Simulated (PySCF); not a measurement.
# Timings for EuN3H9: r²SCAN, CAM-B3LYP and more

EuN3H9 has 13 atoms, and is taken here with a charge of +3 and with spin multiplicity 1. A run at the CAM-B3LYP level (120 basis functions) took 9.3 s in PySCF, on 2 threads of an Arm Neoverse V2, building on an earlier run. Every run below took under a minute.

Neighbour distances: Eu–N 2.45 Å, N–H 1.05 Å. Single points with forces, run with PySCF 2.14.0. Settings: Eu lcecp-1-SVP with ECP52, N def2-SVP, H def2-SVP (120 functions); density fitting; 6 f electrons in the core, outside the multiplicity; started from an earlier run. Each one ran with 2 threads of an Arm Neoverse V2.
- M06-L: 13 s; energy −203.83977 hartree, HOMO–LUMO gap 6.57 eV
- r²SCAN: 12 s; energy −203.76053 hartree, HOMO–LUMO gap 6.45 eV
- HF: 3.0 s; energy −202.41426 hartree, HOMO–LUMO gap 15.08 eV
- CAM-B3LYP: 9.3 s; energy −203.72507 hartree, HOMO–LUMO gap 10.44 eV

No ratio to M06-L is drawn for CAM-B3LYP, because of a start from an earlier run.

The CAM-B3LYP run was launched with `OMP_NUM_THREADS=2 python run.py`.

Each time is the wall time of a single run on a host shared with other jobs, which makes it rough. The results hold for the settings shown, and need not be converged.
